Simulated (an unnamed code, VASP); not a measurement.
# The cost of calculations on Mg2GeSe3

The system is a crystal of composition Mg2GeSe3. A relaxation of cell and atoms at the r²SCAN+rVV10 level (6 atoms, 12×12×4 k mesh) needed 2.1 min in the unnamed code, on 2 threads of an AMD EPYC 7R13 (Zen 3).

Starting cell: 6 atoms, space group P-3m1, edges of 3.901, 3.901 and 9.525 Å, angles of 90°, 90° and 120°, 20.92 Å³ per atom. Relaxation of cell and atoms, run with the unnamed code. Further output: fields on a grid. Settings: plane waves to 500 eV with PAW; a 12×12×4 k mesh; no spin polarisation. r²SCAN+rVV10 took 2.1 min on 2 threads of an AMD EPYC 7R13 (Zen 3). Result: relaxed volume 21.08 Å³/atom, gap 1.22 eV.

The cell is the same as at the start above. Single point with forces and stress, run with VASP 6.6.1. Settings: plane waves to 520 eV with PAW (Ge_d, Mg, Se); a 6×6×2 k mesh; no spin polarisation; PBEsol. Result: gap 0.89 eV, pressure 0.0 GPa, largest force 0.012 eV/Å.

The r²SCAN+rVV10 run was launched with `dft run input.yaml --threads 2 --pin off --max-ram 29491MiB --backend cpu --events-out ev --progress --plain --runs-dir out`.

Each time is the wall time of a single run on a host shared with other jobs, which makes it rough. The times of the unnamed code are those of a development build of December 2026. Gaps are read on the k mesh, which can miss the band edges. The results hold for the settings shown, and need not be converged.
